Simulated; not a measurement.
What PBEsol and B3LYP cost for C4H5NO

C4H5NO (SMILES C=C1CN=CO1) has 11 atoms, and is taken here as neutral and with spin multiplicity 3, which need not be its ground state. A run at the B3LYP-D4/6-31G* level (94 basis functions) took 7.5 s, on 4 threads of an Arm Neoverse V2. Every run below took under a minute.

Neighbour distances: C–O 1.36 to 1.38 Å, C–N 1.26 to 1.46 Å, C–C 1.32 to 1.51 Å, C–H 1.08 to 1.09 Å. Single points, run with an electronic-structure code. Settings: unrestricted. Each one ran with 4 threads of an Arm Neoverse V2.

Method     Basis                    Energy (hartree)  Dipole (D)  Wall time  Notes
PBEsol-D4  pcseg-2 (250 functions)  −283.88500        1.45        24 s       also forces
B3LYP-D4   6-31G* (94 functions)    −285.22798        –           7.5 s      density fitting
LC-ωPBE    STO-3G (35 functions)    −281.37198        –           8.5 s

No ratio to PBEsol-D4/pcseg-2 is drawn for B3LYP-D4/6-31G* or LC-ωPBE/STO-3G, since the runs differ in settings.

The B3LYP-D4/6-31G* run was launched with:
    dft run in.yaml --threads 4 --pin off --events-out ev --progress --plain --max-ram 10444MiB

Times are wall-clock times, each measured once on a shared host, where other jobs can slow it. The program was a development build of December 2026, and later builds may differ in speed. Unless noted, its times include a search for a lower state from other starts. The results hold for the settings shown, and need not be converged.
